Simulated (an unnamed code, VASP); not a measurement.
NbInO4: PBEsol and r²SCAN

The system is a crystal of composition NbInO4. A relaxation of cell and atoms at the r²SCAN+rVV10 level (6 atoms, 6×6×6 k mesh) finished in 4.0 min in the unnamed code, on 2 threads of an Arm Neoverse V1.

Starting cell: 6 atoms, space group I-42m, edges of 4.679 Å, angles of 105.1°, 111.7° and 111.7°, 13.08 Å³ per atom. Relaxation of cell and atoms, run with the unnamed code. Settings: plane waves to 500 eV with PAW; a 6×6×6 k mesh; no spin polarisation. r²SCAN+rVV10 took 4.0 min on 2 threads of an Arm Neoverse V1. Result: relaxed volume 13.12 Å³/atom, gap 2.66 eV.

The cell is the same as at the start above. Single point with forces, stress and fields on a grid, computed with VASP 6.6.1. Settings: plane waves to 600 eV with PAW (In_d, Nb_sv, O); a 6×6×6 k mesh; no spin polarisation; PBEsol with 1 MPI rank on an Intel Xeon. Result: gap 1.43 eV, pressure 0.0 GPa, largest force 0.043 eV/Å.

The r²SCAN+rVV10 run was launched with:
    dft run input.yaml --threads 2 --pin off --max-ram 2211MiB --backend cpu --events-out ev --progress --plain --runs-dir out

Times are wall-clock times, each measured once on a shared host, where other jobs can slow it. The times of the unnamed code are those of a development build of December 2026. Gaps are read on the k mesh, which can miss the band edges. Results belong to these settings; their convergence is not shown here.
